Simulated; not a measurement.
# Timings for Al4N4: PBE, CCSD(T) and more

Al4N4 has 8 atoms, and is taken here with a charge of +1 and with spin multiplicity 2. A run at the CCSD(T)/def2-SVP level (128 basis functions) took 30 s, on 4 threads of an Intel Xeon 6975P-C (Granite Rapids), building on an earlier run. Every run below took under a minute.

Neighbour distances: Al–N 1.95 to 2.39 Å, N–N 1.33 to 1.35 Å. Single points, computed with an electronic-structure code. Settings: unrestricted; no search from other starts. Hardware for each run: 4 threads of an Intel Xeon 6975P-C (Granite Rapids).

| Method | Basis | Energy (hartree) | Correlation energy (hartree) | Wall time | Notes |
| --- | --- | --- | --- | --- | --- |
| PBE-D4 | def2-TZVP (272 functions) | −1187.81774 | – | 4.6 s | started from an earlier run |
| r²SCAN-D4 | def2-TZVP (272 functions) | −1188.33123 | – | 22 s | started from an earlier run |
| HF | 6-31G (88 functions) | −1184.97108 | – | 1.7 s |  |
| B3LYP-D4 | 6-31G (88 functions) | −1188.36646 | – | 2.3 s |  |
| LC-ωPBE | def2-TZVP (272 functions) | −1187.98962 | – | 20 s | started from an earlier run |
| PBE0-D4 | def2-TZVP (272 functions) | −1187.86428 | – | 13 s | started from an earlier run |
| PBE-QIDH | def2-TZVP (272 functions) | −1187.42958 | – | 25 s | 24 frozen orbitals; started from an earlier run |
| MP2 | def2-TZVP (272 functions) | −1186.27912 | −1.00357 | 14 s | 24 frozen orbitals; started from an earlier run |
| RPA@PBE | def2-TZVP (272 functions) | −1186.81481 | −1.65466 | 8.5 s | 24 frozen orbitals; started from an earlier run |
| CCSD(T) | def2-SVP (128 functions) | −1185.59202 | −0.91091 | 30 s | 24 frozen orbitals; started from an earlier run |

With matching settings and hardware, B3LYP-D4/6-31G took about 1.4 times as long as HF/6-31G. No ratio to HF/6-31G is drawn for the other higher levels, since the runs differ in settings. ⟨S²⟩ of the unrestricted determinant reaches 1.48, against 0.75 for a pure spin state. The T1 diagnostic reaches 0.073, so coupled cluster is less dependable here than usual.

The CCSD(T)/def2-SVP run was launched with `dft run in.yaml --threads 4 --pin off --events-out ev --progress --plain --max-ram 4787MiB`.

Times are wall-clock times, each measured once on a host shared with other jobs, which makes it rough. The program was a development build of December 2026, and later builds may differ in speed. The results hold for the settings shown, and need not be converged.
